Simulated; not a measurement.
# How long does HSE06 take for TaW31S64?

The system is a supercell of composition TaW31S64 with a charge of +1 per cell. A run at the HSE06 level (96 atoms, 1×1×1 shifted k mesh) needed 2.1 min, on one NVIDIA H100 GPU and 4 threads of an AMD EPYC 7R13 (Zen 3), building on an earlier run. Every run below took under five minutes.

Cell: 96 atoms, edges of 12.508, 12.508 and 12.165 Å, angles of 90°, 90° and 120°, 17.17 Å³ per atom. Single points with forces, computed with an electronic-structure code. Settings: spin-polarised; total moment held. Each one ran with one NVIDIA H100 GPU and 4 threads of an AMD EPYC 7R13 (Zen 3).
- PBE (plane waves to 420 eV with PAW (an earlier set); 2×2×2 shifted mesh; started from an earlier run; also populations, field gradients and analysis of states): 49 s; no gap, largest force 0.093 eV/Å, net moment 2.00 μB
- r²SCAN (plane waves to 500 eV with PAW (an earlier set); 1×1×1 shifted mesh): 15 s; no gap, largest force 0.297 eV/Å, net moment 2.00 μB
- HSE06 (plane waves to 420 eV with PAW (an earlier set); 1×1×1 shifted mesh; started from an earlier run; also populations, field gradients and analysis of states): 2.1 min; largest force 0.528 eV/Å

No ratio to PBE is drawn for r²SCAN or HSE06, since the runs differ in settings. At one k point in this cell, the results of HSE06 may be off.

Times are wall-clock times, each measured once on a shared host, where other jobs can slow it. Other jobs may have used the GPU too. The times of the program are those of a development build of December 2026. With spin, its times can include a search for a lower state. The 1×1×1 mesh is coarse, and a denser one would cost more. The results hold for the settings shown, and need not be converged.
